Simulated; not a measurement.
How long does PBE0 take for Co3O3?

Co3O3 has 6 atoms, and is taken here as neutral and with spin multiplicity 2. A run at the PBE0-D4/def2-TZVP level (228 basis functions) needed 69 s, on 4 threads of an Arm Neoverse V1, building on an earlier run. Every run below took under five minutes.

Neighbour distances: Co–Co 2.32 to 2.44 Å, Co–O 1.75 to 1.76 Å. Single points, computed with an electronic-structure code. Settings: def2-TZVP (228 functions); unrestricted; no search from other starts; started from an earlier run. Hardware for each run: 4 threads of an Arm Neoverse V1.

Method     Energy (hartree)  Dipole (D)  Wall time  Notes
PBE-D4     −4373.34074       –           24 s
r²SCAN-D4  −4374.09089       –           68 s
BHLYP-D4   −4373.87385       –           2.1 min
PBE0-D4    −4373.22912       2.00        69 s       also forces

No ratio to PBE-D4 is drawn for r²SCAN-D4, BHLYP-D4 or PBE0-D4, because of different settings or a start from an earlier run. ⟨S²⟩ of the unrestricted determinant reaches 4.73, against 0.75 for a pure spin state.

The PBE0-D4 run was launched with:
    dft run in.yaml --threads 4 --pin off --events-out ev --progress --plain --max-ram 4787MiB

Times are wall-clock times, each measured once on a shared host, where other jobs can slow it. The program was a development build of December 2026, and later builds may differ in speed. Results belong to these settings; their convergence is not shown here.
